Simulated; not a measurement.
# K8MgNb8O24 at 2 levels of theory: results, times and hardware

The system is a supercell of composition K8MgNb8O24. A run at the r²SCAN level (41 atoms, 1×1×1 shifted k mesh) took 44 s, on 7 threads of an Arm Neoverse V2.

Starting cell: 41 atoms, edges of 7.973 Å, angles of 90°, 12.36 Å³ per atom. Relaxation of the atoms, run with an electronic-structure code. Further output: populations and fields on a grid. Settings: plane waves to 420 eV with PAW; a 1×1×1 shifted k mesh; no spin polarisation; symmetry off. PBEsol took 33 s on 8 threads of an Intel Xeon 6975P-C (Granite Rapids). Result: gap 0.10 eV.

Cell: 41 atoms, edges of 7.973 Å, angles of 90°, 12.36 Å³ per atom. Its atoms' positions may differ from those above. Single point with forces, populations and analysis of states, computed with an electronic-structure code. Settings: plane waves to 500 eV with PAW; a 1×1×1 shifted k mesh; spin-polarised; symmetry off. r²SCAN took 44 s on 7 threads of an Arm Neoverse V2. Result: gap 0.24 eV, largest force 0.165 eV/Å.

The r²SCAN run was launched with `dft run in.yaml --threads 7 --pin off --max-ram 13300MiB --runs-dir r --events-out ev --progress --plain`.

Each time is the wall time of a single run on a host shared with other jobs, which makes it rough. The program was a development build of December 2026, and later builds may differ in speed. With spin, its times can include a search for a lower state. Gaps lie between the cell's highest filled and lowest empty level on the k mesh. The 1×1×1 mesh is coarse, and a denser one would cost more. Some runs may not have reached the lowest state. The results hold for the settings shown, and need not be converged.
